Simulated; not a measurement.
# K4H4 at 3 levels of theory: results, times and hardware

K4H4 has 8 atoms, and is taken here with a charge of −1 and with spin multiplicity 2. A run at the PBE0-D4/def2-TZVPD level (180 basis functions) finished in 26 s, on 4 threads of an Arm Neoverse V2. Every run below took under a minute.

Neighbour distances: K–K 3.79 Å, K–H 2.64 Å. Single points, computed with an electronic-structure code. Settings: def2-TZVPD (180 functions); unrestricted; no search from other starts. Each one ran with 4 threads of an Arm Neoverse V2.
- PBE-D4 (started from an earlier run): 7.5 s; energy −2401.20195 hartree
- r²SCAN-D4 (started from an earlier run): 50 s; energy −2401.92512 hartree
- PBE0-D4: 26 s; energy −2401.39444 hartree

No ratio to PBE-D4 is drawn for r²SCAN-D4 or PBE0-D4, because of different settings or a start from an earlier run. The highest filled level lies above zero in at least one run, where the extra charge is then held only by the finite basis.

The PBE0-D4 run was launched with `dft run in.yaml --threads 4 --pin off --events-out ev --progress --plain --max-ram 3916MiB`.

Times are wall-clock times, each measured once on a host shared with other jobs, which makes it rough. The program was a development build of December 2026, and later builds may differ in speed. Results belong to these settings; their convergence is not shown here.
